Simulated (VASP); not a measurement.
# The cost of calculations on K2Li3F5

The system is a crystal of composition K2Li3F5. A run at the r²SCAN level (10 atoms, 8×8×8 k mesh) took 19 min in VASP, with 4 MPI ranks on an AMD EPYC 9R45 (Zen 5).

Cell: 10 atoms, space group C2/m, edges of 3.315, 6.033 and 7.500 Å, angles of 68.1°, 77.2° and 74.1°, 13.26 Å³ per atom. Single points with forces and stress, run with VASP 6.6.1. Settings: plane waves to 520 eV with PAW (F, K_sv, Li_sv); an 8×8×8 k mesh; no spin polarisation.
- PBE: 22 min with 1 MPI rank on an AMD EPYC 7R13 (Zen 3); gap 6.73 eV, largest force 0.016 eV/Å
- r²SCAN (also fields on a grid): 19 min with 4 MPI ranks on an AMD EPYC 9R45 (Zen 5); gap 7.54 eV, largest force 0.083 eV/Å

No ratio is drawn from the two times, since the runs differ in hardware and settings. The gap is 0.81 eV wider with r²SCAN than with PBE. The time of r²SCAN includes a first step with PBE, which took 2.2 min. A busy host probably lengthened the run of PBE.

Each step of the r²SCAN run was launched with `mpirun -np 4 vasp_std > vasp.out`.

Times are wall-clock times, each measured once on a shared host, where other jobs can slow it. Gaps are read on the k mesh, which can miss the band edges. Results belong to these settings; their convergence is not shown here.
